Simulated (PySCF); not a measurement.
# The cost of calculations on C2H2F4

The system is C2H2F4 in a periodic box. A run at the G₀W₀@PBE0 level (8 atoms, 1×1×1 k mesh) needed 34 s in PySCF, on 2 threads of an Intel Xeon at 2.7 GHz, building on an earlier run. Every run below took under a minute.

Cell: 8 atoms, edges of 12.000, 12.000 and 11.000 Å, angles of 90°. Single points, run with PySCF 2.14.0. Settings: Gaussian basis def2-svp (all-electron); a 1×1×1 k mesh; no spin polarisation; integrals read from an earlier run. Each run used 2 threads of an Intel Xeon at 2.7 GHz.
- RPA@PBE (6 frozen bands; time includes a second solve with a finite-size correction): 39 s; correlation energy −4.988 eV/atom
- G₀W₀@PBE0 (6 frozen bands): 34 s; gap 17.21 eV

No cost ratio is given, because of a start from an earlier run. The 17.21 eV of G₀W₀@PBE0 is a quasiparticle gap; its starting point has 11.82 eV.

The G₀W₀@PBE0 run was launched with `OMP_NUM_THREADS=2 python -u run.py > log`.

Times are wall-clock times, each measured once on a shared host, where other jobs can slow it. Gaps lie between the cell's highest filled and lowest empty level on the k mesh. The results hold for the settings shown, and need not be converged.
